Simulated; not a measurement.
# The cost of calculations on C8H7Cl

C8H7Cl (SMILES ClC12C=CC(C=C1)C=C2) has 16 atoms, and is taken here as neutral and with spin multiplicity 1. A run at the CCSD(T)/def2-SVP level (165 basis functions) finished in 72 s, on 4 threads of an Arm Neoverse V1. Every run below took under five minutes.

Neighbour distances: C–Cl 1.78 Å, C–C 1.33 to 1.53 Å, C–H 1.09 to 1.10 Å. Single points, run with an electronic-structure code. Each run used 4 threads of an Arm Neoverse V1.

| Method | Basis | Energy (hartree) | Correlation energy (hartree) | Wall time | Notes |
| --- | --- | --- | --- | --- | --- |
| MP2 | def2-TZVPP (388 functions) | −768.01401 | −1.46847 | 19 s | 13 frozen orbitals |
| CCSD(T) | def2-SVP (165 functions) | −767.36354 | −1.31010 | 72 s | 13 frozen orbitals |

No ratio is drawn from the two times, since the runs differ in settings.

Another geometry was used too. Neighbour distances: C–Cl 1.77 Å, C–C 1.32 to 1.52 Å, C–H 1.07 to 1.09 Å. Single point, computed with an electronic-structure code. Settings: def2-SVP (165 functions); no search from other starts. r²SCAN-D4 took 3.3 s on 4 threads of an Arm Neoverse V1. Result: energy −768.59654 hartree.

The CCSD(T)/def2-SVP run was launched with `dft run input.yaml --threads 4 --pin off --max-ram 7830MiB --events-out events.jsonl --progress --plain --runs-dir runs`.

Each time is the wall time of a single run on a host shared with other jobs, which makes it rough. The times of the program are those of a development build of December 2026. Unless noted, its times include a search for a lower state from other starts. The results hold for the settings shown, and need not be converged.
